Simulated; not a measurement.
# C3H5Cl3Si: results and run times by method

C3H5Cl3Si (SMILES CC=C[Si](Cl)(Cl)Cl) has 12 atoms, and is taken here as neutral and with spin multiplicity 1. A run at the CCSD(T)/def2-SVP level (139 basis functions) needed 41 s, on 2 threads of an Arm Neoverse V1. Every run below took under a minute.

Neighbour distances: Si–Cl 2.05 Å, Si–C 1.83 Å, C–C 1.34 to 1.49 Å, C–H 1.10 Å. Single points, run with an electronic-structure code. Each run used 2 threads of an Arm Neoverse V1.

| Method | Basis | Energy (hartree) | Correlation energy (hartree) | HOMO–LUMO gap (eV) | Dipole (D) | Wall time | Notes |
| --- | --- | --- | --- | --- | --- | --- | --- |
| PBE0 | def2-SVPD (205 functions) | −1786.27406 | – | 7.14 | 3.22 | 11 s | also forces |
| MP2 | def2-TZVPP (331 functions) | −1785.37342 | −1.17268 | – | – | 20 s | 23 frozen orbitals |
| CCSD(T) | def2-SVP (139 functions) | −1784.48297 | −0.99064 | – | – | 41 s | 23 frozen orbitals |

No ratio to PBE0/def2-SVPD is drawn for MP2/def2-TZVPP or CCSD(T)/def2-SVP, since the runs differ in settings.

Another geometry was used too. Neighbour distances: Si–Cl 2.03 Å, Si–C 1.88 Å, C–C 1.33 to 1.49 Å, C–H 1.08 to 1.09 Å. Single point, run with an electronic-structure code. Settings: def2-SVP (139 functions); no search from other starts. r²SCAN-D4 took 3.9 s on 2 threads of an Arm Neoverse V1. Result: energy −1786.77893 hartree, HOMO–LUMO gap 5.47 eV.

The CCSD(T)/def2-SVP run was launched with `dft run input.yaml --threads 2 --pin off --max-ram 6090MiB --events-out events.jsonl --progress --plain --runs-dir runs`.

Each time is the wall time of a single run on a shared host, where other jobs can slow it. The times of the program are those of a development build of December 2026. Unless noted, its times include a search for a lower state from other starts. The results hold for the settings shown, and need not be converged.
